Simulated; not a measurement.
# What PBE and B3LYP cost for CuF

The system is a crystal of composition CuF. A relaxation of cell and atoms at the B3LYP level (2 atoms, 6×6×6 k mesh) took 3.8 min, on one NVIDIA H100 GPU and 2 threads of an AMD EPYC 7R13 (Zen 3). Every run below took under five minutes.

Starting cell: 2 atoms, space group Fm-3m, edges of 3.052 Å, angles of 60°, 10.05 Å³ per atom. Relaxations of cell and atoms, computed with an electronic-structure code. Settings: plane waves to 420 eV with PAW; no spin polarisation.

| Method | k mesh | Relaxed volume (Å³/atom) | Gap (eV) | Wall time | Hardware | Notes |
| --- | --- | --- | --- | --- | --- | --- |
| PBE | 11×11×11 | 12.06 | none | 6.3 s | 2 threads, Arm Neoverse V2 |  |
| HF | 6×6×6 | 12.84 | 11.52 | 72 s | 1 × NVIDIA H100 + 2 threads, AMD EPYC 7R13 (Zen 3) |  |
| B3LYP | 6×6×6 | 12.21 | 0.52 | 3.8 min | 1 × NVIDIA H100 + 2 threads, AMD EPYC 7R13 (Zen 3) |  |
| HSE06 | 6×6×6 | 11.80 | 0.19 | 2.1 min | 1 × NVIDIA H100 + 2 threads, AMD EPYC 7R13 (Zen 3) |  |
| PBE0 | 6×6×6 | 11.76 | 0.94 | 69 s | 1 × NVIDIA H100 + 2 threads, AMD EPYC 7R13 (Zen 3) | also fields on a grid |

No ratio to PBE is drawn for B3LYP, HSE06 or PBE0, since the runs differ in hardware and settings.

Starting cell: 2 atoms, space group Fm-3m, edges of 3.242 Å, angles of 60°, 12.05 Å³ per atom. Relaxation of cell and atoms, run with an electronic-structure code. Settings: plane waves to 500 eV with PAW; an 8×8×8 k mesh; no spin polarisation. r²SCAN took 4.0 s on 2 threads of an Arm Neoverse V2. Result: relaxed volume 11.35 Å³/atom, no gap.

The r²SCAN run was launched with `dft run input.yaml --threads 2 --pin off --max-ram 2211MiB --backend cpu --events-out ev --progress --plain --runs-dir out`.

Times are wall-clock times, each measured once on a host shared with other jobs, which makes it rough. Other jobs may have used the GPU too. The program was a development build of December 2026, and later builds may differ in speed. Gaps are read on the k mesh, which can miss the band edges. Results belong to these settings; their convergence is not shown here.
